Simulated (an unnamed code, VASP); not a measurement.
# What HSE06 cost for Zn6O6

The system is a slab of composition Zn6O6. A run at the HSE06 level (12 atoms, 6×4×1 k mesh) took 6.6 min in the unnamed code, on 4 threads of an Intel Xeon at 2.3 GHz.

Starting cell: 12 atoms, edges of 3.235, 5.212 and 20.537 Å, angles of 90°. Relaxation of the atoms, computed with the unnamed code. Further output: fields on a grid. Settings: plane waves to 500 eV with PAW (an earlier set); an 8×6×1 k mesh; no spin polarisation. r²SCAN took 1.7 min on 4 threads of an Intel Xeon 6975P-C (Granite Rapids). Result: gap 1.40 eV.

Another structure of this composition: 12 atoms, edges of 3.231, 5.215 and 22.542 Å, angles of 90°. Single point, run with the unnamed code. Settings: plane waves to 420 eV with PAW (an earlier set); a 6×4×1 k mesh; no spin polarisation. HSE06 took 6.6 min on 4 threads of an Intel Xeon at 2.3 GHz. Result: gap 2.62 eV.

Another structure of this composition, at the start: 12 atoms, edges of 3.249, 5.206 and 22.566 Å, angles of 90°. Relaxation of the atoms, run with VASP 6.6.1. Settings: plane waves to 520 eV with PAW (O, Zn); an 8×6×1 k mesh; no spin polarisation; PBEsol, with 8 MPI ranks on an Intel Xeon Platinum 8488C (Sapphire Rapids). Result: gap 1.01 eV.

The HSE06 run was launched with `dft run input.yaml --threads 4 --pin off --max-ram 6144MiB --backend cpu --events-out ev --progress --plain --runs-dir out`.

Times are wall-clock times, each measured once on a shared host, where other jobs can slow it. The unnamed code was a development build of December 2026, and later builds may differ in speed. Gaps lie between the cell's highest filled and lowest empty level on the k mesh. Results belong to these settings; their convergence is not shown here.
